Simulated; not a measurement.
CHGeSi: results and run times by method

CHGeSi has 4 atoms, and is taken here as neutral and with spin multiplicity 4, which need not be its ground state. A run at the CCSDT(Q)/cc-pVDZ level (64 basis functions) took 3.7 min, on 1 thread of an Arm Neoverse V1.

Neighbour distances: Ge–Si 2.49 Å, Ge–C 1.85 Å, Si–C 1.73 Å, Si–H 1.50 Å. Single points, run with an electronic-structure code. Each one ran with 1 thread of an Arm Neoverse V1.

Method     Basis                   Energy (hartree)  Correlation energy (hartree)  Dipole (D)  Wall time  Notes
PBE        cc-pVDZ (64 functions)  −2404.42582       –                             –           16 s       unrestricted
r²SCAN     cc-pVDZ (64 functions)  −2404.87600       –                             1.39        52 s       unrestricted; also forces
HF         cc-pVDZ (64 functions)  −2402.49403       –                             –           11 s       unrestricted
B3LYP      cc-pVDZ (64 functions)  −2404.99098       –                             –           12 s       unrestricted
CAM-B3LYP  cc-pVDZ (64 functions)  −2405.01628       –                             –           10 s       unrestricted
HSE06      cc-pVDZ (64 functions)  −2404.49282       –                             –           12 s       unrestricted
B2PLYP     cc-pVDZ (64 functions)  −2404.34250       –                             –           21 s       20 frozen orbitals; unrestricted
MP2        6-31G (53 functions)    −2402.25974       −0.14752                      –           5.5 s      20 frozen orbitals; unrestricted; no search from other starts; also forces
RPA@PBE    cc-pVDZ (64 functions)  −2402.92604       −0.48106                      –           23 s       20 frozen orbitals; unrestricted
CCSD(T)    cc-pVDZ (64 functions)  −2402.80073       −0.32933                      –           2.6 s      20 frozen orbitals; restricted open-shell; no search from other starts
CCSDT      STO-3G (33 functions)   −2375.20255       −0.15726                      –           32 s       20 frozen orbitals; unrestricted; density fitting; also forces
CCSDT(Q)   cc-pVDZ (64 functions)  −2402.80487       −0.31083                      –           3.7 min    20 frozen orbitals; unrestricted

No ratio to PBE/cc-pVDZ is drawn for the higher levels, because of different settings or searches for a lower state. ⟨S²⟩ of the unrestricted determinant reaches 4.19, against 3.75 for a pure spin state. The T1 diagnostic reaches 0.070, so coupled cluster is less dependable here than usual.

Another geometry was used too. Neighbour distances: Ge–Si 2.37 Å, Ge–C 2.15 Å, Si–C 1.76 Å, Si–H 1.48 Å. The geometry need not be a minimum. Single points, computed with an electronic-structure code. Hardware for each run: 1 thread of an Arm Neoverse V1.

Method          Basis                   Energy (hartree)  Wall time  Notes
PBE             cc-pVDZ (64 functions)  −2404.42215       7.5 s      unrestricted
SC-NEVPT2(5,5)  STO-3G (33 functions)   −2375.16248       3.1 s      restricted open-shell; also forces

No cost ratio is given, since the runs differ in settings.

The CCSDT(Q)/cc-pVDZ run was launched with:
    dft run in.yaml --threads 1 --pin off --events-out ev --progress --plain --max-ram 2393MiB

Each time is the wall time of a single run on a shared host, where other jobs can slow it. The program was a development build of December 2026, and later builds may differ in speed. Unless noted, its times include a search for a lower state from other starts. The results hold for the settings shown, and need not be converged.
